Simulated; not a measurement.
# AlSi64C63 at 3 levels of theory: results, times and hardware

The system is a supercell of composition AlSi64C63 with a charge of −1 per cell. A run at the HSE06 level (128 atoms, 1×1×1 shifted k mesh) finished in 38 s, on one NVIDIA H100 GPU and 4 threads of an AMD EPYC 7R13 (Zen 3), building on an earlier run.

Cell: 128 atoms, edges of 12.388 Å, angles of 60°, 10.50 Å³ per atom. Single points with forces, computed with an electronic-structure code. Settings: no spin polarisation. Each run used one NVIDIA H100 GPU and 4 threads of an AMD EPYC 7R13 (Zen 3).
- PBE (plane waves to 420 eV with PAW (an earlier set); 2×2×2 shifted mesh; started from an earlier run; also populations and analysis of states): 12 s; gap 0.31 eV, largest force 0.135 eV/Å
- r²SCAN (plane waves to 500 eV with PAW (an earlier set); 2×2×2 shifted mesh): 6.5 s; gap 0.52 eV, largest force 0.425 eV/Å
- HSE06 (plane waves to 420 eV with PAW (an earlier set); 1×1×1 shifted mesh; started from an earlier run; also populations and analysis of states): 38 s; gap 0.99 eV, largest force 0.314 eV/Å

No ratio to PBE is drawn for r²SCAN or HSE06, since the runs differ in settings.

Each time is the wall time of a single run on a shared host, where other jobs can slow it. Other jobs may have used the GPU too. The times of the program are those of a development build of December 2026. Gaps lie between the cell's highest filled and lowest empty level on the k mesh. The results hold for the settings shown, and need not be converged.
